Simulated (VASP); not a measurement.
# Be4Zn6O10: results and run times by method

The system is an interface cell of composition Be4Zn6O10. A run at the r²SCAN level (20 atoms, 4×4×1 k mesh) took 8.0 min in VASP, with 1 MPI rank on an Intel Xeon. Every run below took under ten minutes.

Cell: 20 atoms, edges of 2.693, 2.693 and 26.614 Å, angles of 90°, 90° and 120°. Single points with forces and stress, run with VASP 6.6.1. Settings: no spin polarisation. Hardware for each run: 1 MPI rank on an Intel Xeon.
- PBEsol (plane waves to 520 eV with PAW (Be, O, Zn); 6×6×1 mesh; also fields on a grid): 3.5 min; no gap, largest force 0.121 eV/Å
- r²SCAN (plane waves to 580 eV with PAW (Be, O, Zn); 4×4×1 mesh): 8.0 min; no gap, largest force 0.183 eV/Å

No cost ratio is given, since the runs differ in settings. The time of r²SCAN includes a first step with PBE, which took 2.4 min.

Each step of the r²SCAN run was launched with `mpirun -np 1 vasp_std > vasp.out`.

Times are wall-clock times, each measured once on a shared host, where other jobs can slow it. The 4×4×1 and 6×6×1 meshes are coarse, and a denser one would cost more. Results belong to these settings; their convergence is not shown here.
